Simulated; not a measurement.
# Timings for Ga4H4O8: PBE, RPA@PBE and more

Ga4H4O8 has 16 atoms, and is taken here as neutral and with spin multiplicity 1. A run at the RPA@PBE/def2-SVP level (260 basis functions) needed 29 s, on 4 threads of an Arm Neoverse N1, building on an earlier run.

Neighbour distances include: Ga–Ga 2.97 Å, Ga–O 1.79 to 1.96 Å, O–O 1.64 Å, Ga–H 1.55 Å. Single points, computed with an electronic-structure code. Settings: no search from other starts. Hardware for each run: 4 threads of an Arm Neoverse N1.

| Method | Basis | Energy (hartree) | Correlation energy (hartree) | HOMO–LUMO gap (eV) | Wall time | Notes |
| --- | --- | --- | --- | --- | --- | --- |
| PBE-D4 | def2-SVP (260 functions) | −8300.63097 | – | 1.65 | 9.5 s | started from an earlier run |
| r²SCAN-D4 | def2-TZVP (464 functions) | −8303.81520 | – | 2.42 | 46 s | started from an earlier run |
| HF | 6-31G (188 functions) | −8292.99509 | – | 11.84 | 10 s |  |
| B3LYP-D4 | 6-31G (188 functions) | −8302.59710 | – | 3.41 | 17 s |  |
| PBE0-D4 | def2-SVP (260 functions) | −8300.75066 | – | 4.33 | 24 s | started from an earlier run |
| MP2 | def2-SVP (260 functions) | −8295.30468 | −2.35590 | – | 57 s | 44 frozen orbitals; started from an earlier run |
| RPA@PBE | def2-SVP (260 functions) | −8296.11542 | −3.38480 | – | 29 s | 44 frozen orbitals; started from an earlier run |

On like hardware and at like settings, B3LYP-D4/6-31G took about 1.6 times as long as HF/6-31G. No ratio to HF/6-31G is drawn for PBE0-D4/def2-SVP, MP2/def2-SVP or RPA@PBE/def2-SVP, since the runs differ in settings.

The RPA@PBE/def2-SVP run was launched with `dft run in.yaml --threads 4 --pin off --events-out ev --progress --plain --max-ram 6963MiB`.

Times are wall-clock times, each measured once on a shared host, where other jobs can slow it. The program was a development build of December 2026, and later builds may differ in speed. Results belong to these settings; their convergence is not shown here.
